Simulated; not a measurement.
# The cost of calculations on GaBH2O

GaBH2O (SMILES O=[B][GaH2]) has 5 atoms, and is taken here as neutral and with spin multiplicity 1. A run at the CCSD(T)/def2-TZVPP level (138 basis functions) needed 11 s, on 1 thread of an Intel Xeon 6975P-C (Granite Rapids). Every run below took under a minute.

Neighbour distances: Ga–B 2.08 Å, B–O 1.20 Å, Ga–H 1.56 Å. Single points, computed with an electronic-structure code. Each one ran with 1 thread of an Intel Xeon 6975P-C (Granite Rapids).
- PBE0 (def2-TZVPD, 149 functions; also forces): 2.7 s; energy −2025.82267 hartree, HOMO–LUMO gap 6.41 eV, dipole 3.33 D
- CCSD(T) (def2-TZVPP, 138 functions; 11 frozen orbitals): 11 s; energy −2024.61387 hartree, correlation energy −0.58134 hartree

No ratio is drawn from the two times, since the runs differ in settings.

Another geometry was used too. Neighbour distances: Ga–B 2.08 Å, B–O 1.19 Å, Ga–H 1.59 Å. Single point, computed with an electronic-structure code. Settings: def2-SVP (70 functions); no search from other starts. r²SCAN-D4 took 0.76 s on 1 thread of an Intel Xeon 6975P-C (Granite Rapids). Result: energy −2025.76519 hartree, HOMO–LUMO gap 4.62 eV.

The CCSD(T)/def2-TZVPP run was launched with `dft run input.yaml --threads 1 --pin off --max-ram 2610MiB --events-out events.jsonl --progress --plain --runs-dir runs`.

Times are wall-clock times, each measured once on a host shared with other jobs, which makes it rough. The program was a development build of December 2026, and later builds may differ in speed. Unless noted, its times include a search for a lower state from other starts. Results belong to these settings; their convergence is not shown here.
